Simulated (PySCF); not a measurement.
# C8H5F3O at 2 levels of theory: results, times and hardware

C8H5F3O (SMILES O=Cc1ccc(C(F)(F)F)cc1) has 17 atoms, and is taken here as neutral and with spin multiplicity 1. A run at the ωB97X-D3(BJ)/ma-def2-SVP level (241 basis functions) finished in 23 s in PySCF, on 1 thread of an Arm Neoverse V1. Every run below took under five minutes.

Neighbour distances: C–F 1.34 Å, C–O 1.21 Å, C–C 1.39 to 1.51 Å, C–H 1.09 to 1.12 Å. Single points, run with PySCF 2.14.0 (with in-house routines). Settings: ma-def2-SVP (241 functions); density fitting. Each run used 1 thread of an Arm Neoverse V1.

| Method | Energy (hartree) | HOMO–LUMO gap (eV) | Dipole (D) | Wall time | Notes |
| --- | --- | --- | --- | --- | --- |
| TPSS-D3(BJ) | −682.24831 | 3.16 | 1.60 | 60 s |  |
| ωB97X-D3(BJ) | −682.32369 | 9.90 | 2.57 | 23 s | continuum solvent, water |

No cost ratio is given, since the runs differ in settings.

Each time is the wall time of a single run on a shared host, where other jobs can slow it. The results hold for the settings shown, and need not be converged.
